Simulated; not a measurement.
# Ga8Sb3As5 at 2 levels of theory: results, times and hardware

The system is a periodic cell of composition Ga8Sb3As5. A run at the HSE06 level (64 atoms, 1×1×1 shifted k mesh) needed 44 s, on one NVIDIA GB200 GPU and 8 threads of an Arm Neoverse V2. Every run below took under a minute.

Cell: 64 atoms, space group P1, edges of 11.662 Å, angles of 90°, 24.78 Å³ per atom. Single point with forces, populations and analysis of states, computed with an electronic-structure code. Settings: plane waves to 420 eV with PAW; a 1×1×1 shifted k mesh; no spin polarisation; symmetry off. HSE06 took 44 s on one NVIDIA GB200 GPU and 8 threads of an Arm Neoverse V2. Result: largest force 0.039 eV/Å.

At one k point in this cell, the results of HSE06 may be off.

Starting cell: 64 atoms, space group P1, edges of 11.665 Å, angles of 90°, 24.80 Å³ per atom. Relaxation of the atoms and part of the cell, computed with an electronic-structure code. Further output: populations. Settings: plane waves to 420 eV with PAW; a 1×1×1 shifted k mesh; no spin polarisation; symmetry off. PBEsol took 4.8 s on one NVIDIA GB200 GPU and 8 threads of an Arm Neoverse V2. Result: relaxed volume 24.78 Å³/atom, gap 0.87 eV.

The HSE06 run was launched with `dft run in.yaml --threads 8 --pin off --max-ram 118750MiB --runs-dir r --events-out ev --progress --plain --backend cuda --devices 0, --max-vram 170GiB`.

Each time is the wall time of a single run on a shared host, where other jobs can slow it. Other jobs may have used the GPU too. The times of the program are those of a development build of December 2026. Gaps are read on the k mesh, which can miss the band edges. Results belong to these settings; their convergence is not shown here.
